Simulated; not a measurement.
# C6H7In at 2 levels of theory: results, times and hardware

C6H7In has 14 atoms, and is taken here with a charge of +1 and with spin multiplicity 2. A run at the PBE0/def2-SVPD level (208 basis functions) took 4.0 min, on 2 threads of an Arm Neoverse V2. Every run below took under five minutes.

Neighbour distances: In–C 2.14 Å, C–C 1.39 to 1.40 Å, In–H 1.73 Å, C–H 1.08 to 1.09 Å. Single point, run with an electronic-structure code. Settings: def2-SVPD (208 functions); unrestricted; core potential. revPBE0-D3(BJ) took 2.0 min on 4 threads of an Arm Neoverse V2. Result: energy −422.42152 hartree.

Another geometry was used too. Neighbour distances: In–C 2.15 Å, C–C 1.39 to 1.40 Å, In–H 1.73 Å, C–H 1.09 Å. Single point, run with an electronic-structure code. Settings: def2-SVPD (208 functions); unrestricted; core potential. PBE0 took 4.0 min on 2 threads of an Arm Neoverse V2. Result: energy −422.16789 hartree.

The PBE0 run was launched with `dft run input.yaml --threads 2 --pin off --max-ram 6090MiB --events-out events.jsonl --progress --plain --runs-dir runs`.

Each time is the wall time of a single run on a shared host, where other jobs can slow it. The program was a development build of December 2026, and later builds may differ in speed. Unless noted, its times include a search for a lower state from other starts. The results hold for the settings shown, and need not be converged.
